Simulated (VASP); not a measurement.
# How long does r²SCAN take for PaOI?

The system is a crystal of composition PaOI. A run at the r²SCAN level (6 atoms, 9×9×4 k mesh) needed 21 min in VASP, with 1 MPI rank on an Intel Xeon.

Cell: 6 atoms, space group P4/nmm, edges of 3.935, 3.935 and 10.335 Å, angles of 90°, 26.67 Å³ per atom. Single points with forces, stress and populations, computed with VASP 6.6.1. Settings: plane waves to 600 eV with PAW (I, O, Pa); an 8×8×4 k mesh; spin-polarised. Each run used 1 MPI rank on an AMD EPYC (Zen 5).

| Method | Gap (eV) | Pressure (GPa) | Largest force (eV/Å) | Net moment (μB) | Wall time | Notes |
| --- | --- | --- | --- | --- | --- | --- |
| LDA | none | −5.5 | 0.501 | 3.57 | 9.8 min |  |
| PBE | none | −0.1 | 0.020 | 3.85 | 11 min | also fields on a grid |

No cost ratio is given, since the runs differ in settings.

Another cell: 6 atoms, space group P4/nmm, edges of 3.937, 3.937 and 9.033 Å, angles of 90°, 23.33 Å³ per atom. Single point with forces and stress, computed with VASP 6.6.1. Settings: plane waves to 800 eV with PAW (I, O, Pa); a 9×9×4 k mesh; no spin polarisation. r²SCAN took 21 min with 1 MPI rank on an Intel Xeon. Result: no gap, pressure −9.2 GPa, largest force 8.137 eV/Å.

The forces show that the atoms are well away from equilibrium. The time of r²SCAN includes a first step with PBE, which took 5.7 min.

Each step of the r²SCAN run was launched with `mpirun -np 1 vasp_std > vasp.out`.

Times are wall-clock times, each measured once on a host shared with other jobs, which makes it rough. The results hold for the settings shown, and need not be converged.
